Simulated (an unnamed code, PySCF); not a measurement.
# How long does CCSD(T) take for C2HFSe?

C2HFSe (SMILES FC1=C[Se]1) has 5 atoms, and is taken here as neutral and with spin multiplicity 1. A run at the CCSD(T)/def2-TZVPP level (155 basis functions) needed 32 s in the unnamed code, on 2 threads of an Arm Neoverse V2.

Neighbour distances: C–Se 1.91 to 2.04 Å, C–F 1.29 Å, C–C 1.27 Å, C–H 1.07 Å. Single points, computed with the unnamed code. Hardware for each run: 2 threads of an Arm Neoverse V2.

| Method | Basis | Energy (hartree) | Correlation energy (hartree) | HOMO–LUMO gap (eV) | Dipole (D) | Wall time | Notes |
| --- | --- | --- | --- | --- | --- | --- | --- |
| LDA | def2-TZVPP (155 functions) | −2573.42229 | – | 2.41 | – | 0.95 s |  |
| revPBE-D4 | def2-TZVPP (155 functions) | −2577.93674 | – | 2.46 | – | 1.6 s |  |
| B97M-V | def2-TZVPP (155 functions) | −2577.69617 | – | 2.95 | – | 7.0 s |  |
| r²SCAN-D4 | def2-TZVPP (155 functions) | −2578.07204 | – | 2.77 | 1.62 | 4.4 s | also forces |
| HSE06-D4 | def2-TZVPP (155 functions) | −2577.69620 | – | 3.71 | – | 2.0 s |  |
| PBE0-D4 | def2-TZVPP (155 functions) | −2577.70119 | – | 4.50 | – | 1.8 s |  |
| ωB97X-V | def2-TZVPP (155 functions) | −2577.88681 | – | 8.97 | – | 5.5 s |  |
| PBE-QIDH | def2-TZVPP (155 functions) | −2577.34980 | – | – | – | 3.5 s | 12 frozen orbitals |
| MP2 | def2-QZVPP (290 functions) | −2576.77325 | −1.17158 | – | – | 10 s | 12 frozen orbitals |
| RPA@PBE | def2-TZVPP (155 functions) | −2576.73982 | −1.24432 | – | – | 2.9 s | 12 frozen orbitals |
| CCSD(T) | def2-TZVPP (155 functions) | −2576.41467 | −0.86813 | – | – | 32 s | 12 frozen orbitals |

At the same numerical settings on the same kind of machine, PBE-QIDH/def2-TZVPP took about 2.2 times as long as revPBE-D4/def2-TZVPP, RPA@PBE/def2-TZVPP about 1.8 times and CCSD(T)/def2-TZVPP about 20 times. No ratio to revPBE-D4/def2-TZVPP is drawn for r²SCAN-D4/def2-TZVPP or MP2/def2-QZVPP, since the runs differ in settings.

Neighbour distances: C–Se 1.91 to 2.04 Å, C–F 1.29 Å, C–C 1.27 Å, C–H 1.07 Å. Single points, run with PySCF 2.14.0.

| Method | Basis | Energy (hartree) | Correlation energy (hartree) | HOMO–LUMO gap (eV) | Dipole (D) | Notes |
| --- | --- | --- | --- | --- | --- | --- |
| BLYP | cc-pVDZ (74 functions) | −2578.07675 | – | 2.43 | 1.35 | also forces |
| HF | def2-SVP (79 functions) | −2575.03097 | – | 10.91 | 1.61 | also forces |
| PBE0 | def2-SVP (79 functions) | −2577.19472 | – | 4.61 | 1.40 | also forces |
| MP2 | 6-31G (56 functions) | −2575.52515 | −0.49153 | – | – | 12 frozen orbitals; also forces |
| CCSD(T) | ANO-RCC-VDZP (74 functions) | −2604.53028 | −0.62549 | – | – | 12 frozen orbitals; sfX2C |

The CCSD(T)/def2-TZVPP run was launched with `dft run in.yaml --threads 2 --pin off --events-out ev --progress --plain --max-ram 4352MiB`.

Times are wall-clock times, each measured once on a shared host, where other jobs can slow it. The unnamed code was a development build of December 2026, and later builds may differ in speed. Unless noted, its times include a search for a lower state from other starts. Results belong to these settings; their convergence is not shown here.
